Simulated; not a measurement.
How long does B2PLYP take for CoGe?

CoGe has 2 atoms, and is taken here as neutral and with spin multiplicity 6, which need not be its ground state. A run at the B2PLYP/def2-QZVPP level (189 basis functions) needed 32 s, on one NVIDIA H100 GPU and 2 threads of an AMD EPYC 7R13 (Zen 3). Every run below took under five minutes.

Neighbour distances: Co–Ge 2.31 Å. Single points, computed with an electronic-structure code. Settings: unrestricted.

Method    Basis                       Energy (hartree)  Correlation energy (hartree)  Wall time  Hardware                                            Notes
LDA       def2-SVP (63 functions)     −3453.48416       –                             8.0 s      1 thread, Intel Xeon 6975P-C (Granite Rapids)
PBE       def2-SVP (63 functions)     −3458.66982       –                             16 s       1 thread, Intel Xeon 6975P-C (Granite Rapids)
r²SCAN    def2-SVP (63 functions)     −3459.20782       –                             44 s       1 thread, Intel Xeon 6975P-C (Granite Rapids)
HF        def2-SVP (63 functions)     −3456.26758       –                             15 s       1 thread, Intel Xeon 6975P-C (Granite Rapids)
B3LYP     def2-SVP (63 functions)     −3459.30472       –                             13 s       1 thread, Intel Xeon 6975P-C (Granite Rapids)
PBE0      def2-SVP (63 functions)     −3458.73095       –                             12 s       1 thread, Intel Xeon 6975P-C (Granite Rapids)
ωB97M-V   def2-SVP (63 functions)     −3459.02351       –                             82 s       1 thread, Intel Xeon 6975P-C (Granite Rapids)
B2PLYP    def2-SVP (63 functions)     −3458.48501       –                             16 s       1 thread, Intel Xeon 6975P-C (Granite Rapids)       23 frozen orbitals
B2PLYP    def2-QZVPP (189 functions)  −3459.06049       –                             32 s       1 × NVIDIA H100 + 2 threads, AMD EPYC 7R13 (Zen 3)  23 frozen orbitals
RPA@PBE   def2-SVP (63 functions)     −3456.60580       −0.44222                      16 s       1 thread, Intel Xeon 6975P-C (Granite Rapids)       23 frozen orbitals
CCSD(T)   def2-SVP (63 functions)     −3456.50030       −0.23457                      81 s       1 thread, Intel Xeon 6975P-C (Granite Rapids)       23 frozen orbitals
CCSDT(Q)  def2-SVP (63 functions)     −3456.50464       −0.23890                      2.1 min    1 thread, Intel Xeon 6975P-C (Granite Rapids)       23 frozen orbitals

No ratio to PBE/def2-SVP is drawn for the higher levels, because of different hardware or settings or searches for a lower state. Some correlated runs don't start from the lowest Hartree–Fock determinant. ⟨S²⟩ of the unrestricted determinant reaches 9.34, against 8.75 for a pure spin state. CCSDT(Q)/def2-SVP lies 4.34 millihartree below CCSD(T)/def2-SVP. The T1 diagnostic reaches 0.085, so coupled cluster is less dependable here than usual.

The B2PLYP/def2-QZVPP run was launched with:
    dft run in.yaml --threads 2 --pin off --events-out ev --progress --plain --max-ram 24576MiB --backend cuda --devices 0, --max-vram 18GiB

Each time is the wall time of a single run on a host shared with other jobs, which makes it rough. Other jobs may have used the GPU too. The program was a development build of December 2026, and later builds may differ in speed. Unless noted, its times include a search for a lower state from other starts. The results hold for the settings shown, and need not be converged.
